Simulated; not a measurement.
# How long does CCSDT(Q) take for Si2H4?

Si2H4 has 6 atoms, and is taken here with a charge of +1 and with spin multiplicity 4, which need not be its ground state. A run at the CCSDT(Q)/cc-pVDZ level (56 basis functions) took 47 s, on 1 thread of an Arm Neoverse V1. Every run below took under a minute.

Neighbour distances: Si–Si 2.32 Å, Si–H 1.49 Å. Single points, computed with an electronic-structure code. Each run used 1 thread of an Arm Neoverse V1.

| Method | Basis | Energy (hartree) | Correlation energy (hartree) | Wall time | Notes |
| --- | --- | --- | --- | --- | --- |
| PBE | cc-pVDZ (56 functions) | −580.57577 | – | 6.5 s | unrestricted |
| r²SCAN | cc-pVDZ (56 functions) | −580.82723 | – | 17 s | unrestricted; also forces |
| HF | cc-pVDZ (56 functions) | −579.73935 | – | 0.57 s | unrestricted |
| B3LYP | cc-pVDZ (56 functions) | −580.91890 | – | 4.9 s | unrestricted |
| BHLYP | cc-pVDZ (56 functions) | −580.87459 | – | 2.8 s | unrestricted |
| PBE0 | cc-pVDZ (56 functions) | −580.63371 | – | 4.0 s | unrestricted; also forces |
| PBE-QIDH | cc-pVDZ (56 functions) | −580.44041 | – | 2.5 s | 10 frozen orbitals; unrestricted |
| RPA@PBE | cc-pVDZ (56 functions) | −580.06469 | −0.35428 | 8.5 s | 10 frozen orbitals; unrestricted |
| FIC-NEVPT4(SD)(11,7) | STO-3G (22 functions) | −573.22539 | – | 0.66 s | frozen core; restricted open-shell |
| CCSD(T) | cc-pVDZ (56 functions) | −579.93880 | −0.19945 | 7.5 s | 10 frozen orbitals; unrestricted; also forces |
| CCSDT(Q) | cc-pVDZ (56 functions) | −579.94048 | −0.20112 | 47 s | 10 frozen orbitals; unrestricted |

No ratio to PBE/cc-pVDZ is drawn for the higher levels, because of different settings or searches for a lower state. CCSDT(Q)/cc-pVDZ lies 1.68 millihartree below CCSD(T)/cc-pVDZ.

The CCSDT(Q)/cc-pVDZ run was launched with `dft run in.yaml --threads 1 --pin off --events-out ev --progress --plain --max-ram 2393MiB`.

Times are wall-clock times, each measured once on a host shared with other jobs, which makes it rough. The program was a development build of December 2026, and later builds may differ in speed. Unless noted, its times include a search for a lower state from other starts. Results belong to these settings; their convergence is not shown here.
